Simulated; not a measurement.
# AlHOF: results and run times by method

AlHOF has 4 atoms, and is taken here with a charge of −1 and with spin multiplicity 1. A run at the CCSD(T)/def2-TZVPPD level (145 basis functions) needed 11 s, on 2 threads of an Intel Xeon 6975P-C (Granite Rapids).

Neighbour distances: Al–F 1.72 Å, Al–O 1.78 Å, O–H 0.96 Å. Single points, run with an electronic-structure code. Settings: def2-TZVPPD (145 functions). Hardware for each run: 2 threads of an Intel Xeon 6975P-C (Granite Rapids).

| Method | Energy (hartree) | Correlation energy (hartree) | HOMO–LUMO gap (eV) | Wall time | Notes |
| --- | --- | --- | --- | --- | --- |
| PBE-D4 | −418.03465 | – | – | 1.0 s |  |
| r²SCAN-D4 | −418.23314 | – | – | 2.1 s |  |
| B3LYP-D4 | −418.37134 | – | – | 1.5 s |  |
| PBE0-D4 | −418.04858 | – | 4.00 | 1.0 s |  |
| ωB97M-V | −418.28158 | – | – | 3.2 s |  |
| CCSD(T) | −417.63357 | −0.61590 | – | 11 s | 7 frozen orbitals |

At the same numerical settings on the same kind of machine, r²SCAN-D4 took about 2.1 times as long as PBE-D4, ωB97M-V about 3.1 times and CCSD(T) about 10 times.

The CCSD(T) run was launched with `dft run in.yaml --threads 2 --pin off --events-out ev --progress --plain --max-ram 4352MiB`.

Times are wall-clock times, each measured once on a host shared with other jobs, which makes it rough. The times of the program are those of a development build of December 2026. Unless noted, its times include a search for a lower state from other starts. The results hold for the settings shown, and need not be converged.
